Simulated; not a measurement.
# Timings for GaSi2H4F: r²SCAN, CCSD(T) and more

GaSi2H4F (SMILES [F][Ga+][SiH-][SiH3]) has 8 atoms, and is taken here as neutral and with spin multiplicity 1. A run at the CCSD(T)/def2-SVP level (102 basis functions) took 3.6 s, on 2 threads of an Intel Xeon 6975P-C (Granite Rapids). Every run below took under ten seconds.

Neighbour distances: Ga–Si 2.32 Å, Ga–F 1.75 Å, Si–Si 2.42 Å, Si–H 1.50 to 1.55 Å. Single points, run with an electronic-structure code. Each one ran with 2 threads of an Intel Xeon 6975P-C (Granite Rapids).

| Method | Basis | Energy (hartree) | Correlation energy (hartree) | Wall time | Notes |
| --- | --- | --- | --- | --- | --- |
| MP2 | def2-TZVPP (219 functions) | −2603.66118 | −0.71993 | 3.3 s | 20 frozen orbitals |
| CCSD(T) | def2-SVP (102 functions) | −2603.00427 | −0.64544 | 3.6 s | 20 frozen orbitals |

No ratio is drawn from the two times, since the runs differ in settings.

Another geometry was used too. Neighbour distances: Ga–Si 2.82 Å, Ga–F 1.86 Å, Si–Si 2.34 Å, Si–H 1.47 to 1.50 Å. Single point, run with an electronic-structure code. Settings: def2-SVP (102 functions); no search from other starts. r²SCAN-D4 took 0.98 s on 2 threads of an Intel Xeon 6975P-C (Granite Rapids). Result: energy −2605.45346 hartree, HOMO–LUMO gap 1.92 eV.

The CCSD(T)/def2-SVP run was launched with `dft run input.yaml --threads 2 --pin off --max-ram 4350MiB --events-out events.jsonl --progress --plain --runs-dir runs`.

Times are wall-clock times, each measured once on a shared host, where other jobs can slow it. The program was a development build of December 2026, and later builds may differ in speed. Unless noted, its times include a search for a lower state from other starts. Results belong to these settings; their convergence is not shown here.
